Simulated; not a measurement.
LiMg: results and run times by method

LiMg has 2 atoms, and is taken here as neutral and with spin multiplicity 2. A run at the full CI/aug-cc-pVTZ level (96 basis functions) needed 15 s, on 1 thread of an Arm Neoverse V1. Every run below took under five minutes.

Neighbour distances: Li–Mg 2.94 Å. Single points, computed with an electronic-structure code. Hardware for each run: 1 thread of an Arm Neoverse V1.

Method   Basis                       Energy (hartree)  Correlation energy (hartree)  Dipole (D)  Wall time  Notes
PBE      aug-cc-pVTZ (96 functions)  −207.42116        –                             –           6.5 s      unrestricted
revPBE   aug-cc-pVTZ (96 functions)  −207.52583        –                             –           8.5 s      unrestricted
r²SCAN   aug-cc-pVTZ (96 functions)  −207.53140        –                             1.39        28 s       unrestricted; also forces
HF       aug-cc-pVTZ (96 functions)  −207.04470        –                             –           1.9 s      unrestricted
B3LYP    aug-cc-pVTZ (96 functions)  −207.59644        –                             –           6.0 s      unrestricted
PBE0     aug-cc-pVTZ (96 functions)  −207.44343        –                             0.95        3.8 s      unrestricted; also forces
ωB97M-V  aug-cc-pVTZ (96 functions)  −207.54228        –                             0.63        17 s       unrestricted; also forces
B2PLYP   aug-cc-pVTZ (96 functions)  −207.43595        –                             –           6.0 s      6 frozen orbitals; unrestricted
MP2      def2-SVPD (33 functions)    −206.98958        −0.03113                      –           0.45 s     1 frozen orbital; unrestricted
RPA@PBE  aug-cc-pVTZ (96 functions)  −207.13372        −0.09801                      –           12 s       6 frozen orbitals; unrestricted
CCSD(T)  aug-cc-pVTZ (96 functions)  −207.08601        −0.04130                      –           22 s       6 frozen orbitals; unrestricted; also forces
CCSDT    aug-cc-pVTZ (96 functions)  −207.08655        −0.04184                      –           84 s       6 frozen orbitals; unrestricted
full CI  aug-cc-pVTZ (96 functions)  −207.08651        –                             –           15 s       6 frozen orbitals; restricted open-shell

No ratio to PBE/aug-cc-pVTZ is drawn for the higher levels, because of different settings or searches for a lower state. CCSDT/aug-cc-pVTZ lies 0.54 millihartree below CCSD(T)/aug-cc-pVTZ. The T1 diagnostic reaches 0.066, so coupled cluster is less dependable here than usual.

The full CI/aug-cc-pVTZ run was launched with:
    dft run in.yaml --threads 1 --pin off --events-out ev --progress --plain --max-ram 2393MiB

Each time is the wall time of a single run on a shared host, where other jobs can slow it. The times of the program are those of a development build of December 2026. Unless noted, its times include a search for a lower state from other starts. Results belong to these settings; their convergence is not shown here.
